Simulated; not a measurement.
# GeI2Cl2: results and run times by method

GeI2Cl2 has 5 atoms, and is taken here with a charge of −1 and with spin multiplicity 2. A run at the ωB97M-V/def2-TZVPD level (264 basis functions) needed 61 s, on 4 threads of an Arm Neoverse V1.

Neighbour distances: Ge–I 2.49 Å, Ge–Cl 2.13 Å. Single points with forces, computed with an electronic-structure code. Settings: unrestricted. Each run used 4 threads of an Arm Neoverse V1.

| Method | Basis | Energy (hartree) | Wall time | Notes |
| --- | --- | --- | --- | --- |
| ωB97M-V | def2-TZVPD (264 functions) | −3592.88702 | 61 s | core potential |
| ωB97X-V | STO-3G (90 functions) | −16668.36411 | 9.5 s |  |

No cost ratio is given, since the runs differ in settings.

The ωB97M-V/def2-TZVPD run was launched with `dft run in.yaml --threads 4 --pin off --events-out ev --progress --plain --max-ram 11315MiB`.

Each time is the wall time of a single run on a shared host, where other jobs can slow it. The times of the program are those of a development build of December 2026. Unless noted, its times include a search for a lower state from other starts. The results hold for the settings shown, and need not be converged.
